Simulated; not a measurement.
# How long does ωB97X take for Ga2AlNH5Cl?

Ga2AlNH5Cl has 10 atoms, and is taken here as neutral and with spin multiplicity 3, which need not be its ground state. A run at the ωB97X/x2c-TZVPPall level (281 basis functions) needed 22 s, on one NVIDIA H100 GPU and 2 threads of an AMD EPYC 7R13 (Zen 3). Every run below took under five minutes.

Neighbour distances include: Ga–Ga 2.61 Å, Ga–Cl 2.17 Å, Ga–Al 2.86 to 3.03 Å, Ga–N 1.92 Å. The geometry need not be a minimum. Single point with forces, computed with an electronic-structure code. Settings: x2c-TZVPPall (281 functions); unrestricted. ωB97X took 22 s on one NVIDIA H100 GPU and 2 threads of an AMD EPYC 7R13 (Zen 3). Result: energy −4650.09721 hartree, dipole 3.43 D.

Another geometry was used too. Neighbour distances include: Ga–Ga 2.46 Å, Ga–Cl 2.16 Å, Ga–Al 3.00 Å, Ga–N 1.88 Å. Single point, run with an electronic-structure code. Settings: def2-TZVP (231 functions); unrestricted. revPBE-D3(BJ) took 83 s on 2 threads of an AMD EPYC 7R13 (Zen 3). Result: energy −4609.66351 hartree.

The ωB97X/x2c-TZVPPall run was launched with `dft run in.yaml --threads 2 --pin off --events-out ev --progress --plain --max-ram 32768MiB --backend cuda --devices 0, --max-vram 18GiB`.

Each time is the wall time of a single run on a shared host, where other jobs can slow it. Other jobs may have used the GPU too. The program was a development build of December 2026, and later builds may differ in speed. Unless noted, its times include a search for a lower state from other starts. The results hold for the settings shown, and need not be converged.
